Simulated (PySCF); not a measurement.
# How long does CAM-B3LYP take for LrH2?

LrH2 has 3 atoms, and is taken here with a charge of +1 and with spin multiplicity 1. A run at the CAM-B3LYP level (97 basis functions) took 4.0 s in PySCF, on 2 threads of an Intel Xeon 6975P-C (Granite Rapids), building on an earlier run.

Neighbour distances: Lr–H 1.86 Å. Single points with forces, run with PySCF 2.14.0. Settings: Lr Stuttgart RSC 1997 with ECP60, H def2-SVP (97 functions); density fitting; started from an earlier run. Each run used 2 threads of an Intel Xeon 6975P-C (Granite Rapids).

| Method | Energy (hartree) | HOMO–LUMO gap (eV) | Wall time |
| --- | --- | --- | --- |
| revPBE | −1010.10649 | 2.90 | 4.6 s |
| CAM-B3LYP | −1009.47525 | 6.99 | 4.0 s |

No cost ratio is given, because of a start from an earlier run.

The CAM-B3LYP run was launched with `OMP_NUM_THREADS=2 python run.py`.

Times are wall-clock times, each measured once on a shared host, where other jobs can slow it. Results belong to these settings; their convergence is not shown here.
